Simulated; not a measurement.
# Si2H7O3F3: results and run times by method

Si2H7O3F3 has 15 atoms, and is taken here as neutral and with spin multiplicity 1. A run at the CCSD(T)/def2-TZVPP level (368 basis functions) finished in 9.5 s, on one NVIDIA H100 GPU and 4 threads of an AMD EPYC 7R13 (Zen 3). Every run below took under ten seconds.

Neighbour distances include: Si–F 1.57 to 1.58 Å, Si–O 1.58 to 1.66 Å, Si–H 1.48 to 1.49 Å, F–H 0.96 Å. No bond of normal length joins SiH2O2F2, SiH4O and HF, which come within 1.59 Å. The geometry need not be a minimum. Single points, run with an electronic-structure code.

| Method | Basis | Energy (hartree) | Correlation energy (hartree) | HOMO–LUMO gap (eV) | Wall time | Hardware | Notes |
| --- | --- | --- | --- | --- | --- | --- | --- |
| BLYP-D4 | def2-TZVPP (368 functions) | −1108.93018 | – | – | 2.0 s | 1 × NVIDIA H100 + 4 threads, AMD EPYC 7R13 (Zen 3) |  |
| PBE-D4 | def2-TZVPP (368 functions) | −1108.15260 | – | – | 1.9 s | 1 × NVIDIA H100 + 4 threads, AMD EPYC 7R13 (Zen 3) |  |
| B97M-V | def2-TZVPP (368 functions) | −1108.64918 | – | – | 2.3 s | 1 × NVIDIA H100 + 4 threads, AMD EPYC 7R13 (Zen 3) |  |
| r²SCAN-D4 | def2-TZVPP (368 functions) | −1108.70001 | – | – | 1.8 s | 1 × NVIDIA H100 + 4 threads, AMD EPYC 7R13 (Zen 3) |  |
| HF | STO-3G (55 functions) | −1090.98514 | – | – | 0.25 s | 4 threads, AMD EPYC 7R13 (Zen 3) |  |
| B3LYP-D4 | def2-TZVPP (368 functions) | −1109.04656 | – | – | 2.5 s | 1 × NVIDIA H100 + 4 threads, AMD EPYC 7R13 (Zen 3) |  |
| PBE0-D4 | def2-TZVPP (368 functions) | −1108.21213 | – | 8.90 | 1.8 s | 1 × NVIDIA H100 + 4 threads, AMD EPYC 7R13 (Zen 3) |  |
| ωB97M-V | def2-TZVPP (368 functions) | −1108.79581 | – | – | 2.3 s | 1 × NVIDIA H100 + 4 threads, AMD EPYC 7R13 (Zen 3) |  |
| B2PLYP | def2-TZVPP (368 functions) | −1108.44679 | – | – | 2.2 s | 1 × NVIDIA H100 + 4 threads, AMD EPYC 7R13 (Zen 3) | 16 frozen orbitals |
| MP2 | def2-QZVPP (692 functions) | −1107.38833 | −1.90259 | – | 3.0 s | 1 × NVIDIA H100 + 4 threads, AMD EPYC 7R13 (Zen 3) | 16 frozen orbitals |
| RPA@PBE | def2-TZVPP (368 functions) | −1108.02656 | −2.69230 | – | 2.5 s | 1 × NVIDIA H100 + 4 threads, AMD EPYC 7R13 (Zen 3) | 16 frozen orbitals |
| CCSD(T) | def2-TZVPP (368 functions) | −1107.27365 | −1.83264 | – | 9.5 s | 1 × NVIDIA H100 + 4 threads, AMD EPYC 7R13 (Zen 3) | 16 frozen orbitals |

No ratio to PBE-D4/def2-TZVPP is drawn for the higher levels, because of different settings or a GPU on a shared host.

The CCSD(T)/def2-TZVPP run was launched with `dft run in.yaml --threads 4 --pin off --events-out ev --progress --plain --max-ram 41984MiB --backend cuda --devices 0, --max-vram 37GiB`.

Each time is the wall time of a single run on a shared host, where other jobs can slow it. Other jobs may have used the GPU too. The program was a development build of December 2026, and later builds may differ in speed. Unless noted, its times include a search for a lower state from other starts. The results hold for the settings shown, and need not be converged.
